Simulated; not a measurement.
Au2Pb: results and run times by method

The system is a crystal of composition Au2Pb. A run at the r²SCAN level (6 atoms, 8×8×8 k mesh) finished in 2.4 min, on 1 thread of an Intel Xeon Platinum 8375C (Ice Lake).

Starting cell: 6 atoms, space group Imma, edges of 5.838 Å, angles of 129°, 103.6° and 97.8°, 23.23 Å³ per atom. Relaxation of cell and atoms, computed with an electronic-structure code. Settings: plane waves to 420 eV with PAW; an 8×8×8 k mesh; no spin polarisation. PBE took 15 min on 1 thread of an Intel Xeon Platinum 8375C (Ice Lake). Result: relaxed volume 23.14 Å³/atom, no gap.

Another cell: 6 atoms, space group Imma, edges of 6.246 Å, angles of 141.9°, 107.4° and 85.1°, 23.14 Å³ per atom. Single point with forces and stress, run with an electronic-structure code. Settings: plane waves to 500 eV with PAW; an 8×8×8 k mesh; no spin polarisation. r²SCAN took 2.4 min on 1 thread of an Intel Xeon Platinum 8375C (Ice Lake). Result: no gap, pressure −2.4 GPa, largest force 0.035 eV/Å.

The r²SCAN run was launched with:
    dft run input.yaml --threads 1 --pin off --max-ram 2560MiB --backend cpu --events-out ev --progress --plain --runs-dir out

Times are wall-clock times, each measured once on a host shared with other jobs, which makes it rough. The program was a development build of December 2026, and later builds may differ in speed. Results belong to these settings; their convergence is not shown here.
